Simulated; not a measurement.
CuCd5S4I4: results and run times by method

CuCd5S4I4 has 14 atoms, and is taken here with a charge of −1 and with spin multiplicity 1. A run at the PBE-QIDH/def2-TZVP level (593 basis functions) took 11 s, on one NVIDIA H100 GPU and 2 threads of an AMD EPYC 7R13 (Zen 3), building on an earlier run.

Neighbour distances include: Cd–I 2.70 to 2.97 Å, Cd–Cd 3.15 to 3.54 Å, Cu–I 2.63 Å, Cu–Cd 2.83 to 3.31 Å. Single points, run with an electronic-structure code. Settings: def2-TZVP (593 functions); no search from other starts; density fitting; core potential. Each one ran with one NVIDIA H100 GPU and 2 threads of an AMD EPYC 7R13 (Zen 3).

Method    Energy (hartree)  HOMO–LUMO gap (eV)  Wall time  Notes
PBE-D4    −5262.83042       1.07                6.5 s      started from an earlier run
PBE0-D4   −5263.00584       2.73                11 s
PBE-QIDH  −5261.13875       –                   11 s       45 frozen orbitals; started from an earlier run

No ratio to PBE-D4 is drawn for PBE0-D4 or PBE-QIDH, because of different settings or a start from an earlier run.

The PBE-QIDH run was launched with:
    dft run in.yaml --threads 2 --pin off --events-out ev --progress --plain --max-ram 32768MiB --backend cuda --devices 0, --max-vram 18GiB

Times are wall-clock times, each measured once on a host shared with other jobs, which makes it rough. Other jobs may have used the GPU too. The times of the program are those of a development build of December 2026. Results belong to these settings; their convergence is not shown here.
